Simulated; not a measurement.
# The cost of calculations on AlB2H5O

AlB2H5O has 9 atoms, and is taken here as neutral and with spin multiplicity 1. A run at the CCSD(T)/def2-TZVPP level (205 basis functions) needed 48 s, on 2 threads of an Arm Neoverse V2. Every run below took under a minute.

Neighbour distances include: Al–O 1.69 Å, Al–B 1.97 to 2.22 Å, B–B 1.64 Å, Al–H 1.88 Å. Single points, computed with an electronic-structure code. Settings: def2-TZVPP (205 functions). Each run used 2 threads of an Arm Neoverse V2.

| Method | Energy (hartree) | Correlation energy (hartree) | HOMO–LUMO gap (eV) | Wall time | Notes |
| --- | --- | --- | --- | --- | --- |
| PBE-D4 | −370.11648 | – | – | 2.3 s |  |
| r²SCAN-D4 | −370.32027 | – | – | 4.6 s |  |
| B3LYP-D4 | −370.46059 | – | – | 2.4 s |  |
| PBE0-D4 | −370.15247 | – | 5.23 | 2.7 s |  |
| ωB97M-V | −370.34066 | – | – | 8.0 s |  |
| CCSD(T) | −369.70824 | −0.61194 | – | 48 s | 8 frozen orbitals |

At the same numerical settings on the same kind of machine, r²SCAN-D4 took about 2.0 times as long as PBE-D4, ωB97M-V about 3.5 times and CCSD(T) about 21 times.

The CCSD(T) run was launched with `dft run in.yaml --threads 2 --pin off --events-out ev --progress --plain --max-ram 4352MiB`.

Times are wall-clock times, each measured once on a host shared with other jobs, which makes it rough. The program was a development build of December 2026, and later builds may differ in speed. Unless noted, its times include a search for a lower state from other starts. The results hold for the settings shown, and need not be converged.
